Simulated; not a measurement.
The cost of calculations on C2H4SSi

C2H4SSi has 8 atoms, and is taken here as neutral and with spin multiplicity 1. A run at the CCSD(T)/def2-TZVPP level (202 basis functions) needed 37 s, on 2 threads of an Intel Xeon Platinum 8223CL. Every run below took under a minute.

Neighbour distances include: Si–S 1.94 Å, Si–C 1.84 Å, C–C 1.33 Å, Si–H 1.49 Å. Single points, computed with an electronic-structure code. Settings: def2-TZVPP (202 functions). Each one ran with 2 threads of an Intel Xeon Platinum 8223CL.

Method     Energy (hartree)  Correlation energy (hartree)  HOMO–LUMO gap (eV)  Wall time  Notes
PBE-D4     −765.92532        –                             –                   2.0 s
r²SCAN-D4  −766.24486        –                             –                   3.5 s
B3LYP-D4   −766.39993        –                             –                   2.7 s
PBE0-D4    −765.99128        –                             4.39                2.9 s
ωB97M-V    −766.26485        –                             –                   7.5 s
CCSD(T)    −765.24998        −0.67407                      –                   37 s       12 frozen orbitals

On like hardware and at like settings, r²SCAN-D4 took about 1.7 times as long as PBE-D4, ωB97M-V about 3.7 times and CCSD(T) about 18 times.

The CCSD(T) run was launched with:
    dft run in.yaml --threads 2 --pin off --events-out ev --progress --plain --max-ram 4352MiB

Each time is the wall time of a single run on a host shared with other jobs, which makes it rough. The times of the program are those of a development build of December 2026. Unless noted, its times include a search for a lower state from other starts. The results hold for the settings shown, and need not be converged.
